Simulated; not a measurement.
# The cost of calculations on ZnGa3Al4N8

The system is a crystal of composition ZnGa3Al4N8. A relaxation of cell and atoms at the r²SCAN level (16 atoms, 8×8×8 k mesh) took 2.6 min, on 2 threads of an Intel Xeon 6975P-C (Granite Rapids). Every run below took under five minutes.

Starting cell: 16 atoms, space group I-4m2, edges of 6.298 Å, angles of 89°, 120.6° and 120.6°, 10.95 Å³ per atom. Relaxation of cell and atoms, computed with an electronic-structure code. Settings: plane waves to 500 eV with PAW; an 8×8×8 k mesh; no spin polarisation. r²SCAN took 2.6 min on 2 threads of an Intel Xeon 6975P-C (Granite Rapids). Result: relaxed volume 10.96 Å³/atom, no gap.

Starting cell: 16 atoms, space group I-4m2, edges of 6.241 Å, angles of 89.2°, 120.5° and 120.5°, 10.67 Å³ per atom. Relaxation of cell and atoms, computed with an electronic-structure code. Settings: plane waves to 420 eV with PAW; an 8×8×8 k mesh; no spin polarisation. LDA took 1.8 min on 2 threads of a virtual AMD Turin (Zen 5). Result: relaxed volume 10.68 Å³/atom, no gap.

The r²SCAN run was launched with `dft run input.yaml --threads 2 --pin off --max-ram 5120MiB --backend cpu --events-out ev --progress --plain --runs-dir out`.

Times are wall-clock times, each measured once on a shared host, where other jobs can slow it. The times of the program are those of a development build of December 2026. The results hold for the settings shown, and need not be converged.
